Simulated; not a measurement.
# Fe14Ga7As6: results and run times by method

The system is an interface cell of composition Fe14Ga7As6. A run at the HSE06 level (27 atoms, 4×4×1 k mesh) finished in 21 min, on 8 threads of an Intel Xeon Platinum 8488C (Sapphire Rapids), building on an earlier run.

Cell: 27 atoms, edges of 3.997, 3.997 and 28.084 Å, angles of 90°. Single points with populations, run with an electronic-structure code. Settings: plane waves to 420 eV with PAW; spin-polarised. Hardware for each run: 8 threads of an Intel Xeon Platinum 8488C (Sapphire Rapids).

| Method | k mesh | Gap (eV) | Net moment (μB) | Wall time | Notes |
| --- | --- | --- | --- | --- | --- |
| PBE | 8×8×1 | none | 30.08 | 2.9 min |  |
| HSE06 | 4×4×1 | none | 39.74 | 21 min | started from an earlier run; also fields on a grid |

No ratio is drawn from the two times, since the runs differ in settings.

The HSE06 run was launched with `dft run input.yaml --threads 8 --pin off --max-ram 23552MiB --backend cpu --events-out ev --progress --plain --runs-dir out`.

Each time is the wall time of a single run on a shared host, where other jobs can slow it. The times of the program are those of a development build of December 2026. With spin, its times can include a search for a lower state. Some runs may not have reached the lowest state. Results belong to these settings; their convergence is not shown here.
